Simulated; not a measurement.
# Timings for SiN3H: PBE0 and CCSD(T)

SiN3H (SMILES [N-]=[N+]=[Si]=N) has 5 atoms, and is taken here as neutral and with spin multiplicity 3, which need not be its ground state. A run at the CCSD(T)/def2-TZVPP level (149 basis functions) finished in 3.2 min, on 1 thread of an Arm Neoverse V1. Every run below took under five minutes.

Neighbour distances: Si–N 1.67 to 1.78 Å, N–N 1.15 Å, N–H 1.02 Å. Single points, computed with an electronic-structure code. Settings: unrestricted. Each run used 1 thread of an Arm Neoverse V1.

| Method | Basis | Energy (hartree) | Correlation energy (hartree) | Dipole (D) | Wall time | Notes |
| --- | --- | --- | --- | --- | --- | --- |
| PBE0 | def2-TZVPD (163 functions) | −454.01646 | – | 1.46 | 13 s | also forces |
| CCSD(T) | def2-TZVPP (149 functions) | −453.55927 | −0.69993 | – | 3.2 min | 8 frozen orbitals |

No cost ratio is given, since the runs differ in settings. ⟨S²⟩ of the unrestricted determinant reaches 2.19, against 2.00 for a pure spin state. The T1 diagnostic reaches 0.057, so coupled cluster is less dependable here than usual.

The CCSD(T)/def2-TZVPP run was launched with `dft run input.yaml --threads 1 --pin off --max-ram 2610MiB --events-out events.jsonl --progress --plain --runs-dir runs`.

Each time is the wall time of a single run on a host shared with other jobs, which makes it rough. The program was a development build of December 2026, and later builds may differ in speed. Unless noted, its times include a search for a lower state from other starts. Results belong to these settings; their convergence is not shown here.
